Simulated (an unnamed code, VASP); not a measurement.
# How long does r²SCAN take for RbAsF6?

The system is a crystal of composition RbAsF6. A relaxation of cell and atoms at the r²SCAN+rVV10 level (8 atoms, 6×6×6 k mesh) needed 43 s in the unnamed code, on 4 threads of an Arm Neoverse V1.

Starting cell: 8 atoms, space group Fm-3m, edges of 6.418 Å, angles of 120°, 120° and 90°, 23.36 Å³ per atom. Relaxation of cell and atoms, computed with the unnamed code. Settings: plane waves to 500 eV with PAW; a 6×6×6 k mesh; no spin polarisation. r²SCAN+rVV10 took 43 s on 4 threads of an Arm Neoverse V1. Result: relaxed volume 22.79 Å³/atom, gap 6.91 eV.

The cell is the same as at the start above. Single point with forces and stress, run with VASP 6.6.1. Settings: plane waves to 600 eV with PAW (As, F, Rb_sv); a 6×6×6 k mesh; no spin polarisation; PBEsol. Result: gap 5.73 eV, pressure 0.6 GPa, largest force 0.283 eV/Å.

The r²SCAN+rVV10 run was launched with `dft run input.yaml --threads 4 --pin off --max-ram 4608MiB --backend cpu --events-out ev --progress --plain --runs-dir out`.

Each time is the wall time of a single run on a host shared with other jobs, which makes it rough. The times of the unnamed code are those of a development build of December 2026. Gaps are read on the k mesh, which can miss the band edges. Results belong to these settings; their convergence is not shown here.
